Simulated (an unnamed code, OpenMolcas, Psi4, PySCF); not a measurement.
# C2H3F3: results and run times by method

C2H3F3 (SMILES CC(F)(F)F) has 8 atoms, and is taken here as neutral and with spin multiplicity 3, which need not be its ground state. A run at the CCSD(T)/cc-pVDZ level (85 basis functions) needed 3.5 min in the unnamed code, on 1 thread of an Arm Neoverse V1.

Neighbour distances: C–F 1.34 Å, C–C 1.50 Å, C–H 1.09 Å. Single points, computed with the unnamed code. Settings: cc-pVDZ (85 functions); unrestricted. Hardware for each run: 1 thread of an Arm Neoverse V1.

| Method | Energy (hartree) | Correlation energy (hartree) | Wall time | Notes |
| --- | --- | --- | --- | --- |
| PBE | −376.80574 | – | 90 s |  |
| revPBE | −377.06391 | – | 86 s |  |
| HF | −375.42197 | – | 12 s |  |
| HSE06 | −376.78074 | – | 67 s |  |
| PBE0 | −376.79584 | – | 34 s |  |
| ωB97M-V | −377.04577 | – | 3.9 min |  |
| B2PLYP | −376.85281 | – | 28 s | 5 frozen orbitals |
| MP2 | −376.23570 | −0.81373 | 13 s | 5 frozen orbitals |
| RPA@PBE | −376.62661 | −1.31812 | 1.7 min | 5 frozen orbitals |
| CCSD(T) | −376.28513 | −0.86316 | 3.5 min | 5 frozen orbitals |

No ratio to PBE is drawn for the higher levels, because of different settings or searches for a lower state. MP2 gives 94 % of the correlation energy of CCSD(T).

The geometry is the same as above. Single points, run with Psi4 1.11. Settings: cc-pVDZ (85 functions); unrestricted.

| Method | Energy (hartree) | Correlation energy (hartree) | Dipole (D) | Hardware | Notes |
| --- | --- | --- | --- | --- | --- |
| PBE | −376.80489 | – | 2.84 | 1 thread, Intel Xeon Platinum 8488C (Sapphire Rapids) | also forces |
| TPSS | −377.21740 | – | 2.80 | 1 thread, Intel Xeon Platinum 8488C (Sapphire Rapids) | also forces |
| HF | −375.38054 | – | 1.86 | 1 thread, Intel Xeon Platinum 8375C (Ice Lake) |  |
| B3LYP | −377.15947 | – | 1.35 | 1 thread, Intel Xeon Platinum 8375C (Ice Lake) |  |
| DSD-PBEP86 | −376.50237 | – | – | 1 thread, Intel Xeon 6975P-C (Granite Rapids) | 5 frozen orbitals; density fitting for correlation |
| MP2 | −376.22402 | −0.84348 | – | 1 thread, Intel Xeon Platinum 8375C (Ice Lake) | 5 frozen orbitals |
| MP3 | −376.23479 | −0.85425 | – | 1 thread, Intel Xeon 6975P-C (Granite Rapids) | 5 frozen orbitals |
| CCSD | −376.25254 | −0.87200 | – | 1 thread, AMD EPYC 9R45 (Zen 5) | 5 frozen orbitals |

No ratio to PBE is drawn for the higher levels, since the runs differ in hardware or settings. MP2 gives 97 % of the correlation energy of CCSD.

The geometry is the same as above. Single points, computed with OpenMolcas 26.06. Settings: cc-pVDZ (85 functions); unrestricted. Hardware for each run: 1 thread of an Arm Neoverse V1.

| Method | Energy (hartree) | Dipole (D) |
| --- | --- | --- |
| PBE | −376.80573 | 2.91 |
| r²SCAN | −377.01399 | 2.94 |
| HF | −375.42197 | 3.49 |
| PBE0 | −376.79147 | 2.88 |

The geometry is the same as above. Single points, run with PySCF 2.14.0. Settings: cc-pVDZ (85 functions); unrestricted. Hardware for each run: 1 thread of an Intel Xeon 6975P-C (Granite Rapids).

| Method | Energy (hartree) | Correlation energy (hartree) | Dipole (D) | Notes |
| --- | --- | --- | --- | --- |
| PBE | −376.80573 | – | 2.91 |  |
| r²SCAN | −377.01270 | – | 2.85 |  |
| PBE0 | −376.79147 | – | 2.88 |  |
| B2PLYP | −376.85092 | – | – | 5 frozen orbitals |
| CCSD(T) | −376.27798 | −0.89744 | – | 5 frozen orbitals |

The CCSD(T) (unnamed code) run was launched with `dft run job.yaml --threads 1 --pin off --max-ram 3480MiB --events-out events.jsonl --progress --plain --runs-dir runs`.

Times are wall-clock times, each measured once on a shared host, where other jobs can slow it. The unnamed code was a development build of December 2026, and later builds may differ in speed. Unless noted, its times include a search for a lower state from other starts. Results belong to these settings; their convergence is not shown here.
